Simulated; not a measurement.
# What PBE and CCSDT(Q) cost for BGeHF

BGeHF has 4 atoms, and is taken here as neutral and with spin multiplicity 2. A run at the CCSDT(Q)/cc-pVDZ level (60 basis functions) took 2.7 min, on 1 thread of an Intel Xeon. Every run below took under five minutes.

Neighbour distances: B–Ge 1.93 Å, B–F 1.30 Å, Ge–H 1.86 Å, B–H 1.37 Å. Single points, run with an electronic-structure code. Settings: cc-pVDZ (60 functions). Hardware for each run: 1 thread of an Intel Xeon.

| Method | Energy (hartree) | Correlation energy (hartree) | Dipole (D) | Wall time | Notes |
| --- | --- | --- | --- | --- | --- |
| PBE | −2201.79804 | – | – | 1.7 s | unrestricted |
| r²SCAN | −2202.17603 | – | 0.15 | 4.4 s | unrestricted; also forces |
| HF | −2200.02158 | – | – | 1.6 s | unrestricted |
| B3LYP | −2202.29545 | – | – | 2.8 s | unrestricted |
| CAM-B3LYP | −2202.32004 | – | – | 3.3 s | unrestricted |
| HSE06 | −2201.84771 | – | – | 3.2 s | unrestricted |
| B2PLYP | −2201.72452 | – | – | 3.4 s | 16 frozen orbitals; unrestricted |
| RPA@PBE | −2200.53397 | −0.55103 | – | 2.4 s | 16 frozen orbitals; unrestricted |
| MRCISD+Q(9,9) | −2200.38874 | – | – | 19 s | frozen core; restricted open-shell |
| CCSD(T) | −2200.39241 | −0.37083 | – | 12 s | 16 frozen orbitals; unrestricted; also forces |
| CCSDT(Q) | −2200.39453 | −0.37294 | – | 2.7 min | 16 frozen orbitals; unrestricted |

No ratio to PBE is drawn for the higher levels, because of different settings or searches for a lower state. CCSDT(Q) lies 2.12 millihartree below CCSD(T).

Another geometry was used too. Neighbour distances: B–Ge 1.98 Å, B–F 1.31 Å, Ge–H 1.85 Å, B–H 1.37 Å. The geometry need not be a minimum. Single points, computed with an electronic-structure code. Settings: cc-pVDZ (60 functions); unrestricted. Each run used 1 thread of an Intel Xeon.

| Method | Energy (hartree) | Correlation energy (hartree) | Wall time | Notes |
| --- | --- | --- | --- | --- |
| PBE | −2201.79841 | – | 1.9 s |  |
| MP2 | −2200.35586 | −0.33523 | 1.5 s | 16 frozen orbitals |

No cost ratio is given, because of searches for a lower state.

The CCSDT(Q) run was launched with `dft run in.yaml --threads 1 --pin off --events-out ev --progress --plain --max-ram 2393MiB`.

Times are wall-clock times, each measured once on a host shared with other jobs, which makes it rough. The program was a development build of December 2026, and later builds may differ in speed. Unless noted, its times include a search for a lower state from other starts. The results hold for the settings shown, and need not be converged.
